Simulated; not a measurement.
What PBE and CCSD(T) cost for C3H6BCl

C3H6BCl (SMILES CC=CBCl) has 11 atoms, and is taken here as neutral and with spin multiplicity 1. A run at the CCSD(T)/def2-TZVPP level (250 basis functions) finished in 2.2 min, on 4 threads of an Arm Neoverse V1. Every run below took under five minutes.

Neighbour distances include: B–Cl 1.76 Å, C–C 1.34 to 1.48 Å, B–C 1.53 Å, C–H 1.09 to 1.10 Å. Single points, run with an electronic-structure code. Each run used 4 threads of an Arm Neoverse V1.

Method     Basis                       Energy (hartree)  Correlation energy (hartree)  HOMO–LUMO gap (eV)  Dipole (D)  Wall time  Notes
PBE-D4     def2-TZVPP (250 functions)  −602.67527        –                             4.02                2.56        2.6 s      also forces
r²SCAN-D4  def2-TZVPP (250 functions)  −602.94426        –                             4.47                2.70        4.6 s      also forces
B3LYP-D4   def2-TZVPP (250 functions)  −603.10594        –                             5.63                2.62        4.4 s      also forces
PBE0-D4    def2-TZVPP (250 functions)  −602.73631        –                             6.04                –           2.6 s
ωB97X-V    def2-TZVPP (250 functions)  −602.95601        –                             10.45               –           7.0 s
B2PLYP     def2-TZVPP (250 functions)  −602.79792        –                             –                   –           6.0 s      9 frozen orbitals
MP2        def2-QZVPP (478 functions)  −602.23030        −0.83911                      –                   –           22 s       9 frozen orbitals
CCSD(T)    def2-TZVPP (250 functions)  −602.24329        −0.87113                      –                   –           2.2 min    9 frozen orbitals

At the same numerical settings on the same kind of machine, r²SCAN-D4/def2-TZVPP took about 1.8 times as long as PBE-D4/def2-TZVPP, and B3LYP-D4/def2-TZVPP about 1.7 times. No ratio to PBE-D4/def2-TZVPP is drawn for the other higher levels, since the runs differ in settings.

The CCSD(T)/def2-TZVPP run was launched with:
    dft run in.yaml --threads 4 --pin off --events-out ev --progress --plain --max-ram 10444MiB

Each time is the wall time of a single run on a shared host, where other jobs can slow it. The times of the program are those of a development build of December 2026. Unless noted, its times include a search for a lower state from other starts. Results belong to these settings; their convergence is not shown here.
